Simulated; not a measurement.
# Rb2ZrH4 at 2 levels of theory: results, times and hardware

The system is a crystal of composition Rb2ZrH4. A run at the r²SCAN level (7 atoms, 10×10×4 k mesh) needed 3.0 min, on 1 thread of an Intel Xeon at 2.5 GHz (Skylake/Cascade Lake). Every run below took under five minutes.

Cell: 7 atoms, space group P-4m2, edges of 3.779, 3.779 and 11.181 Å, angles of 90°, 22.81 Å³ per atom. Single points with forces and stress, run with an electronic-structure code. Settings: no spin polarisation. Each one ran with 1 thread of an Intel Xeon at 2.5 GHz (Skylake/Cascade Lake).
- PBE (plane waves to 420 eV with PAW; 6×6×2 mesh): 27 s; gap 0.22 eV, pressure 0.0 GPa, largest force 0.020 eV/Å
- r²SCAN (plane waves to 500 eV with PAW; 10×10×4 mesh): 3.0 min; gap 0.02 eV, pressure −0.4 GPa, largest force 0.072 eV/Å

No ratio is drawn from the two times, since the runs differ in settings. A busy host probably lengthened the runs of PBE and r²SCAN.

The r²SCAN run was launched with `dft run input.yaml --threads 1 --pin off --max-ram 2560MiB --backend cpu --events-out ev --progress --plain --runs-dir out`.

Each time is the wall time of a single run on a shared host, where other jobs can slow it. The program was a development build of December 2026, and later builds may differ in speed. Gaps are read on the k mesh, which can miss the band edges. Results belong to these settings; their convergence is not shown here.
